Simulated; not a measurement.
The cost of calculations on AsF

AsF has 2 atoms, and is taken here with a charge of −1 and with spin multiplicity 2. A run at the CCSDT(Q)/aug-cc-pVDZ level (59 basis functions) finished in 2.1 min, on 1 thread of an Arm Neoverse V2. Every run below took under five minutes.

No bond of normal length joins F and As, which come within 2.23 Å. Single points, computed with an electronic-structure code. Each one ran with 1 thread of an Arm Neoverse V2.

Method          Basis                       Energy (hartree)  Correlation energy (hartree)  Wall time  Notes
PBE             aug-cc-pVDZ (59 functions)  −2335.27113       –                             11 s       unrestricted
revPBE          aug-cc-pVDZ (59 functions)  −2335.49121       –                             9.5 s      unrestricted
r²SCAN          aug-cc-pVDZ (59 functions)  −2335.64000       –                             21 s       unrestricted; also forces
HF              aug-cc-pVDZ (59 functions)  −2333.60682       –                             8.0 s      unrestricted
B3LYP           aug-cc-pVDZ (59 functions)  −2335.74258       –                             3.9 s      unrestricted
PBE0            aug-cc-pVDZ (59 functions)  −2335.32496       –                             7.5 s      unrestricted; also forces
ωB97M-V         aug-cc-pVDZ (59 functions)  −2335.55068       –                             13 s       unrestricted; also forces
B2PLYP          aug-cc-pVDZ (59 functions)  −2335.21354       –                             7.5 s      15 frozen orbitals; unrestricted
RPA@PBE         aug-cc-pVDZ (59 functions)  −2334.06716       −0.49968                      15 s       15 frozen orbitals; unrestricted
SC-NEVPT2(5,4)  def2-SVP (46 functions)     −2333.49753       –                             2.5 s      frozen core; restricted open-shell
CCSD(T)         aug-cc-pVDZ (59 functions)  −2333.93904       −0.33825                      17 s       15 frozen orbitals; restricted open-shell; also forces
CCSDT(Q)        aug-cc-pVDZ (59 functions)  −2333.94116       −0.33433                      2.1 min    15 frozen orbitals; unrestricted
CCSDTQ          STO-3G (23 functions)       −2307.07483       −0.04013                      9.5 s      10 frozen orbitals; unrestricted

No ratio to PBE/aug-cc-pVDZ is drawn for the higher levels, because of different settings or searches for a lower state. The highest filled level lies above zero in at least one run, where the extra charge is then held only by the finite basis. ⟨S²⟩ of the unrestricted determinant reaches 1.25, against 0.75 for a pure spin state. The T1 diagnostic reaches 0.084, so coupled cluster is less dependable here than usual.

The CCSDT(Q)/aug-cc-pVDZ run was launched with:
    dft run in.yaml --threads 1 --pin off --events-out ev --progress --plain --max-ram 2393MiB

Times are wall-clock times, each measured once on a shared host, where other jobs can slow it. The times of the program are those of a development build of December 2026. Unless noted, its times include a search for a lower state from other starts. Results belong to these settings; their convergence is not shown here.
